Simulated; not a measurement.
Cr3 at 9 levels of theory: results, times and hardware

Cr3 has 3 atoms, and is taken here as neutral and with spin multiplicity 3, which need not be its ground state. A run at the RPA@PBE/def2-TZVP level (135 basis functions) needed 8.5 s, on 4 threads of an Arm Neoverse V1, building on an earlier run. Every run below took under a minute.

Neighbour distances: Cr–Cr 2.59 to 2.62 Å. Single points, computed with an electronic-structure code. Settings: def2-TZVP (135 functions); unrestricted; no search from other starts; started from an earlier run. Each one ran with 4 threads of an Arm Neoverse V1.

Method      Energy (hartree)  Correlation energy (hartree)  Wall time  Notes
LDA         −3126.55484       –                             5.0 s
PBE-D4      −3132.62026       –                             9.0 s
r²SCAN-D4   −3133.22858       –                             25 s
HF          −3129.90388       –                             9.0 s
HSE06-D4    −3132.63466       –                             12 s
PBE0-D4     −3132.65511       –                             12 s
r²SCAN0-D4  −3133.13583       –                             38 s
B2PLYP      −3132.66702       –                             19 s       15 frozen orbitals
RPA@PBE     −3131.41680       −1.79398                      8.5 s      15 frozen orbitals

No ratio to PBE-D4 is drawn for the higher levels, because of a start from an earlier run. ⟨S²⟩ of the unrestricted determinant reaches 9.08, against 2.00 for a pure spin state.

The RPA@PBE run was launched with:
    dft run in.yaml --threads 4 --pin off --events-out ev --progress --plain --max-ram 3916MiB

Times are wall-clock times, each measured once on a shared host, where other jobs can slow it. The times of the program are those of a development build of December 2026. The results hold for the settings shown, and need not be converged.
